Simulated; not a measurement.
# Mo24HTe48 at 3 levels of theory: results, times and hardware

The system is a supercell of composition Mo24HTe48. A run at the HSE06 level (73 atoms, 1×1×1 shifted k mesh) needed 2.8 min, on one NVIDIA H100 GPU and 4 threads of an AMD EPYC 7R13 (Zen 3), building on an earlier run. Every run below took under five minutes.

Cell: 73 atoms, edges of 12.031, 12.031 and 13.773 Å, angles of 90°, 90° and 120°, 23.65 Å³ per atom. Single points with forces, computed with an electronic-structure code. Settings: spin-polarised; total moment held. Hardware for each run: one NVIDIA H100 GPU and 4 threads of an AMD EPYC 7R13 (Zen 3).

| Method | Basis | k mesh | Gap (eV) | Largest force (eV/Å) | Net moment (μB) | Wall time | Notes |
| --- | --- | --- | --- | --- | --- | --- | --- |
| PBE | PAW (an earlier set), 420 eV | 2×2×2 shifted | 0.16 | 0.135 | 1.00 | 44 s | started from an earlier run; also populations, field gradients and analysis of states |
| r²SCAN | PAW (an earlier set), 500 eV | 2×2×2 shifted | 0.42 | 0.289 | 1.00 | 24 s |  |
| HSE06 | PAW (an earlier set), 420 eV | 1×1×1 shifted | – | 0.560 | – | 2.8 min | started from an earlier run; also populations, field gradients and analysis of states |

No ratio to PBE is drawn for r²SCAN or HSE06, since the runs differ in settings. At one k point in this cell, the results of HSE06 may be off.

Times are wall-clock times, each measured once on a shared host, where other jobs can slow it. Other jobs may have used the GPU too. The program was a development build of December 2026, and later builds may differ in speed. With spin, its times can include a search for a lower state. Gaps lie between the cell's highest filled and lowest empty level on the k mesh. The results hold for the settings shown, and need not be converged.
